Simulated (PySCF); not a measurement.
# C7H8FN: results and run times by method

C7H8FN (SMILES N#CC1C2CC(F)C1C2) has 17 atoms, and is taken here as neutral and with spin multiplicity 1. An NMR calculation at the WP04/pcSseg-1 level (193 basis functions) needed 22 s in PySCF, on 1 thread of an Intel Xeon 6985P-C. Every run below took under a minute.

Neighbour distances: C–F 1.38 Å, C–N 1.14 Å, C–C 1.43 to 1.55 Å, C–H 1.09 Å. NMR calculation, run with PySCF 2.14.0 (with in-house routines). Settings: pcSseg-1 (193 functions); density fitting; continuum solvent, acetonitrile. WP04 took 22 s on 1 thread of an Intel Xeon 6985P-C. Result: mean C shielding 112.7 ppm, mean H shielding 29.18 ppm, HOMO–LUMO gap 8.29 eV.

Another geometry was used too. Neighbour distances: C–F 1.37 Å, C–N 1.15 Å, C–C 1.45 to 1.55 Å, C–H 1.09 to 1.10 Å. Single point, computed with PySCF 2.14.0 (with in-house routines). Settings: 6-31+G* (178 functions); density fitting; continuum solvent, acetonitrile. revPBE took 8.9 s on 1 thread of an Intel Xeon 6985P-C. Result: energy −425.99553 hartree, HOMO–LUMO gap 6.83 eV, dipole 5.52 D.

Each time is the wall time of a single run on a shared host, where other jobs can slow it. The results hold for the settings shown, and need not be converged.
